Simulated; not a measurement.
# AlAs at 2 levels of theory: results, times and hardware

The system is a periodic cell of composition AlAs. A run at the HSE06 level (96 atoms, 1×1×1 k mesh) took 53 s, on one NVIDIA H100 GPU and 11 threads of an AMD EPYC 7R13 (Zen 3). Every run below took under a minute.

Cell: 96 atoms, space group P6_3mc, edges of 11.999, 13.875 and 13.167 Å, angles of 90°, 22.84 Å³ per atom. Single points with forces, populations and analysis of states, computed with an electronic-structure code. Settings: a 1×1×1 k mesh; no spin polarisation. Each one ran with one NVIDIA H100 GPU and 11 threads of an AMD EPYC 7R13 (Zen 3).

| Method | Basis | Gap (eV) | Largest force (eV/Å) | Wall time | Notes |
| --- | --- | --- | --- | --- | --- |
| r²SCAN | PAW, 500 eV | 2.15 | 0.029 | 7.3 s |  |
| HSE06 | PAW, 420 eV | 2.45 | 0.031 | 53 s | also fields on a grid |

No ratio is drawn from the two times, since the runs differ in settings.

The HSE06 run was launched with `dft run in.yaml --threads 11 --pin off --max-ram 161500MiB --runs-dir r --events-out ev --progress --plain --backend cuda --devices 0, --max-vram 75GiB`.

Each time is the wall time of a single run on a shared host, where other jobs can slow it. Other jobs may have used the GPU too. The times of the program are those of a development build of December 2026. Gaps are read on the k mesh, which can miss the band edges. The results hold for the settings shown, and need not be converged.
